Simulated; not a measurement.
# Timings for C7H5BrO2: LDA, CCSD(T) and more

C7H5BrO2 (SMILES O=C(O)c1ccccc1Br) has 15 atoms, and is taken here as neutral and with spin multiplicity 1. A run at the CCSD(T)/def2-TZVPP level (397 basis functions) took 33 s, on one NVIDIA H100 GPU and 4 threads of an AMD EPYC 7R13 (Zen 3).

Neighbour distances include: C–Br 1.89 Å, C–O 1.21 to 1.33 Å, C–C 1.38 to 1.49 Å, O–H 0.97 Å. Single points, run with an electronic-structure code. Each run used one NVIDIA H100 GPU and 4 threads of an AMD EPYC 7R13 (Zen 3).

| Method | Basis | Energy (hartree) | Correlation energy (hartree) | HOMO–LUMO gap (eV) | Dipole (D) | Wall time | Notes |
| --- | --- | --- | --- | --- | --- | --- | --- |
| LDA | def2-TZVPP (397 functions) | −2987.46733 | – | 3.66 | – | 2.3 s |  |
| BLYP-D4 | def2-TZVPP (397 functions) | −2994.47847 | – | 3.70 | – | 2.8 s |  |
| B97M-V | def2-TZVPP (397 functions) | −2994.05285 | – | 4.15 | – | 4.4 s |  |
| r²SCAN-D4 | def2-TZVPP (397 functions) | −2994.30586 | – | 4.04 | 1.59 | 4.0 s | also forces |
| HSE06-D4 | def2-TZVPP (397 functions) | −2993.76076 | – | 4.83 | – | 2.4 s |  |
| PBE0-D4 | def2-TZVPP (397 functions) | −2993.77846 | – | 5.59 | – | 2.7 s |  |
| r²SCANh-D4 | def2-TZVPP (397 functions) | −2994.28118 | – | 4.74 | – | 2.4 s |  |
| PBE-QIDH | def2-TZVPP (397 functions) | −2993.38488 | – | – | – | 5.5 s | 18 frozen orbitals |
| MP2 | def2-QZVPP (752 functions) | −2992.62520 | −2.25412 | – | – | 7.5 s | 18 frozen orbitals |
| RPA@PBE | def2-TZVPP (397 functions) | −2992.99051 | −2.79232 | – | – | 8.0 s | 18 frozen orbitals |
| CCSD(T) | def2-TZVPP (397 functions) | −2992.23822 | −1.93362 | – | – | 33 s | 18 frozen orbitals |

No ratio to LDA/def2-TZVPP is drawn for the higher levels, because of different settings or a GPU on a shared host.

The CCSD(T)/def2-TZVPP run was launched with `dft run in.yaml --threads 4 --pin off --events-out ev --progress --plain --max-ram 41984MiB --backend cuda --devices 0, --max-vram 37GiB`.

Times are wall-clock times, each measured once on a host shared with other jobs, which makes it rough. Other jobs may have used the GPU too. The program was a development build of December 2026, and later builds may differ in speed. Unless noted, its times include a search for a lower state from other starts. Results belong to these settings; their convergence is not shown here.
